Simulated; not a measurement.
# Timings for C4H7AlO: HF and r²SCAN

C4H7AlO (SMILES C#C[CH2][Al]([CH3])[OH]) has 13 atoms, and is taken here as neutral and with spin multiplicity 1. A run at the r²SCAN-D4/def2-SVP level (123 basis functions) finished in 2.7 s, on 2 threads of an Arm Neoverse V2. Every run below took under ten seconds.

Neighbour distances include: Al–O 1.65 Å, Al–C 1.99 to 2.02 Å, C–C 1.20 to 1.44 Å, O–H 0.95 Å. Single points, run with an electronic-structure code. Each run used 2 threads of an Arm Neoverse V2.
- r²SCAN-D4 (def2-SVP, 123 functions; no search from other starts): 2.7 s; energy −473.87096 hartree, HOMO–LUMO gap 5.20 eV
- HF (STO-3G, 41 functions): 0.30 s; energy −466.50664 hartree

No cost ratio is given, since the runs differ in settings.

The r²SCAN-D4/def2-SVP run was launched with `dft run input.yaml --threads 2 --pin off --max-ram 5220MiB --events-out events.jsonl --progress --plain --runs-dir runs`.

Each time is the wall time of a single run on a host shared with other jobs, which makes it rough. The program was a development build of December 2026, and later builds may differ in speed. Unless noted, its times include a search for a lower state from other starts. Results belong to these settings; their convergence is not shown here.
